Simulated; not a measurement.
# What PBE and CCSD(T) cost for CGe5

CGe5 has 6 atoms, and is taken here as neutral and with spin multiplicity 1. A run at the CCSD(T)/def2-SVP level (174 basis functions) finished in 40 s, on 4 threads of an Intel Xeon 6975P-C (Granite Rapids), building on an earlier run. Every run below took under a minute.

Neighbour distances: Ge–Ge 2.41 to 2.59 Å, Ge–C 1.89 to 2.17 Å. Single points, run with an electronic-structure code. Settings: no search from other starts; started from an earlier run. Each run used 4 threads of an Intel Xeon 6975P-C (Granite Rapids).
- PBE-D4 (def2-TZVP, 271 functions; also forces): 2.9 s; energy −10421.55882 hartree, HOMO–LUMO gap 1.29 eV, dipole 0.58 D
- r²SCAN-D4 (def2-TZVP, 271 functions): 5.5 s; energy −10423.07043 hartree, HOMO–LUMO gap 1.45 eV
- B3LYP-D4 (def2-TZVP, 271 functions): 7.0 s; energy −10423.37096 hartree, HOMO–LUMO gap 2.21 eV
- PBE0-D4 (def2-TZVP, 271 functions): 7.5 s; energy −10421.78890 hartree, HOMO–LUMO gap 2.50 eV
- r²SCAN0-D4 (def2-TZVP, 271 functions): 10 s; energy −10422.95269 hartree, HOMO–LUMO gap 2.60 eV
- CCSD(T) (def2-SVP, 174 functions; 46 frozen orbitals): 40 s; energy −10414.53026 hartree, correlation energy −1.26240 hartree

No ratio to PBE-D4/def2-TZVP is drawn for the higher levels, since the runs differ in settings.

The CCSD(T)/def2-SVP run was launched with `dft run in.yaml --threads 4 --pin off --events-out ev --progress --plain --max-ram 4787MiB`.

Times are wall-clock times, each measured once on a shared host, where other jobs can slow it. The program was a development build of December 2026, and later builds may differ in speed. The results hold for the settings shown, and need not be converged.
